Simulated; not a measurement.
# The cost of calculations on In4As5H16

In4As5H16 has 25 atoms, and is taken here as neutral and with spin multiplicity 2. A run at the PBE0-D4/def2-TZVP level (536 basis functions) took 17 s, on one NVIDIA H100 GPU and 2 threads of an AMD EPYC 7R13 (Zen 3).

Neighbour distances: In–As 2.67 to 2.77 Å, In–H 1.71 Å, As–H 1.51 Å. Single points, computed with an electronic-structure code. Settings: def2-TZVP (536 functions); unrestricted; no search from other starts; density fitting; core potential. Each one ran with one NVIDIA H100 GPU and 2 threads of an AMD EPYC 7R13 (Zen 3).
- PBE-D4 (started from an earlier run): 10 s; energy −11947.89272 hartree
- BHLYP-D4 (started from an earlier run): 20 s; energy −11949.19184 hartree
- PBE0-D4: 17 s; energy −11948.22701 hartree

No ratio to PBE-D4 is drawn for BHLYP-D4 or PBE0-D4, because of different settings or a start from an earlier run.

The PBE0-D4 run was launched with `dft run in.yaml --threads 2 --pin off --events-out ev --progress --plain --max-ram 22528MiB --backend cuda --devices 0, --max-vram 18GiB`.

Times are wall-clock times, each measured once on a shared host, where other jobs can slow it. Other jobs may have used the GPU too. The times of the program are those of a development build of December 2026. The results hold for the settings shown, and need not be converged.
